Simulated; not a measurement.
# Timings for C2H3FMg: HF and r²SCAN

C2H3FMg (SMILES [CH][CH2].[F][Mg]) has 7 atoms, and is taken here as neutral and with spin multiplicity 3, which need not be its ground state. A run at the r²SCAN-D4/def2-SVP level (75 basis functions) took 9.3 s, on 1 thread of an AMD EPYC (Zen 3). Every run below took under ten seconds.

Neighbour distances: Mg–F 1.76 Å, C–C 1.30 Å, C–H 1.08 to 1.09 Å. No bond of normal length joins C2H3 and MgF, which come within 2.72 Å. Single points, run with an electronic-structure code. Settings: unrestricted. Hardware for each run: 1 thread of an AMD EPYC (Zen 3).
- r²SCAN-D4 (def2-SVP, 75 functions; no search from other starts): 9.3 s; energy −377.53998 hartree
- HF (STO-3G, 27 functions): 1.2 s; energy −371.51948 hartree

No cost ratio is given, since the runs differ in settings. ⟨S²⟩ of the unrestricted determinant reaches 2.33, against 2.00 for a pure spin state.

The r²SCAN-D4/def2-SVP run was launched with `dft run input.yaml --threads 1 --pin off --max-ram 2610MiB --events-out events.jsonl --progress --plain --runs-dir runs`.

Times are wall-clock times, each measured once on a host shared with other jobs, which makes it rough. The times of the program are those of a development build of December 2026. Unless noted, its times include a search for a lower state from other starts. Results belong to these settings; their convergence is not shown here.
